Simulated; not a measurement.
# CAuFO at 4 levels of theory: results, times and hardware

CAuFO has 4 atoms, and is taken here with a charge of +1 and with spin multiplicity 2. A run at the CCSD(T)/def2-TZVPP level (149 basis functions) took 45 s, on 4 threads of an Arm Neoverse V2, building on an earlier run.

Neighbour distances: Au–F 1.92 Å, Au–C 1.85 Å, C–O 1.15 Å. Single points, computed with an electronic-structure code. Settings: unrestricted; no search from other starts; core potential; started from an earlier run. Each run used 4 threads of an Arm Neoverse V2.

| Method | Basis | Energy (hartree) | Correlation energy (hartree) | Wall time | Notes |
| --- | --- | --- | --- | --- | --- |
| PBE-D4 | def2-TZVP (133 functions) | −348.46220 | – | 3.0 s |  |
| r²SCAN-D4 | def2-TZVP (133 functions) | −348.58789 | – | 7.0 s |  |
| PBE0-D4 | def2-TZVP (133 functions) | −348.39312 | – | 4.4 s |  |
| CCSD(T) | def2-TZVPP (149 functions) | −347.91693 | −1.21837 | 45 s | 3 frozen orbitals |

No ratio to PBE-D4/def2-TZVP is drawn for r²SCAN-D4/def2-TZVP, PBE0-D4/def2-TZVP or CCSD(T)/def2-TZVPP, because of different settings or a start from an earlier run.

The CCSD(T)/def2-TZVPP run was launched with `dft run in.yaml --threads 4 --pin off --events-out ev --progress --plain --max-ram 3916MiB`.

Times are wall-clock times, each measured once on a host shared with other jobs, which makes it rough. The program was a development build of December 2026, and later builds may differ in speed. The results hold for the settings shown, and need not be converged.
